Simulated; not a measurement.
# How long does CCSD(T) take for CH4IO?

CH4IO (SMILES CI.[OH-]) has 7 atoms, and is taken here with a charge of −1 and with spin multiplicity 1. A run at the CCSD(T)/def2-TZVPPD level (204 basis functions) needed 88 s, on 4 threads of an Arm Neoverse V1.

Neighbour distances: C–I 2.16 Å, O–H 0.96 Å, C–H 1.09 to 1.18 Å. No bond of normal length joins HO and CH3I, which come within 1.54 Å. Single points, computed with an electronic-structure code. Settings: core potential. Each one ran with 4 threads of an Arm Neoverse V1.

| Method | Basis | Energy (hartree) | Correlation energy (hartree) | HOMO–LUMO gap (eV) | Wall time | Notes |
| --- | --- | --- | --- | --- | --- | --- |
| BLYP-D4 | def2-TZVPPD (204 functions) | −413.42068 | – | – | 1.5 s |  |
| PBE-D4 | def2-TZVPPD (204 functions) | −413.35578 | – | – | 2.4 s |  |
| B97M-V | def2-TZVPPD (204 functions) | −413.45250 | – | – | 6.5 s |  |
| r²SCAN-D4 | def2-TZVPPD (204 functions) | −413.54821 | – | – | 3.5 s |  |
| HSE06-D4 | def2-TZVPPD (204 functions) | −413.37012 | – | – | 2.1 s |  |
| PBE0-D4 | def2-TZVPPD (204 functions) | −413.37801 | – | 3.40 | 3.4 s |  |
| ωB97M-V | def2-TZVPPD (204 functions) | −413.42226 | – | – | 9.0 s |  |
| B2PLYP | def2-TZVPPD (204 functions) | −413.24287 | – | – | 4.0 s | 6 frozen orbitals |
| MP2 | def2-QZVPPD (352 functions) | −412.90767 | −1.17500 | – | 18 s | 6 frozen orbitals |
| CCSD(T) | def2-TZVPPD (204 functions) | −412.71372 | −0.98681 | – | 88 s | 6 frozen orbitals |

With matching settings and hardware, ωB97M-V/def2-TZVPPD took about 3.8 times as long as PBE-D4/def2-TZVPPD, B2PLYP/def2-TZVPPD about 1.7 times and CCSD(T)/def2-TZVPPD about 37 times. No ratio to PBE-D4/def2-TZVPPD is drawn for MP2/def2-QZVPPD, since the runs differ in settings.

The CCSD(T)/def2-TZVPPD run was launched with `dft run in.yaml --threads 4 --pin off --events-out ev --progress --plain --max-ram 9574MiB`.

Times are wall-clock times, each measured once on a host shared with other jobs, which makes it rough. The times of the program are those of a development build of December 2026. Unless noted, its times include a search for a lower state from other starts. The results hold for the settings shown, and need not be converged.
